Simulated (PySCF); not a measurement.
# C4H9FOSi: results and run times by method

C4H9FOSi (SMILES FCOC1CC[SiH2]1) has 16 atoms, and is taken here as neutral and with spin multiplicity 1. An NMR calculation at the B3LYP/pcSseg-1 level (171 basis functions) took 54 s in PySCF, on 1 thread of an Intel Xeon at 2.5 GHz. Every run below took under five minutes.

Neighbour distances include: Si–C 1.90 to 1.92 Å, C–F 1.38 Å, C–O 1.36 to 1.41 Å, C–C 1.54 to 1.55 Å. NMR calculations, computed with PySCF 2.14.0 (with in-house routines). Settings: pcSseg-1 (171 functions); density fitting. Each run used 1 thread of an Intel Xeon at 2.5 GHz.

| Method | Mean C shielding (ppm) | Mean H shielding (ppm) | HOMO–LUMO gap (eV) | Wall time | Notes |
| --- | --- | --- | --- | --- | --- |
| B3LYP | 125.0 | 28.06 | 7.51 | 54 s |  |
| PBE0 | 131.8 | 27.93 | 7.93 | 86 s | also field gradients and fields on a grid |

No cost ratio is given, since the runs differ in settings.

Times are wall-clock times, each measured once on a host shared with other jobs, which makes it rough. The results hold for the settings shown, and need not be converged.
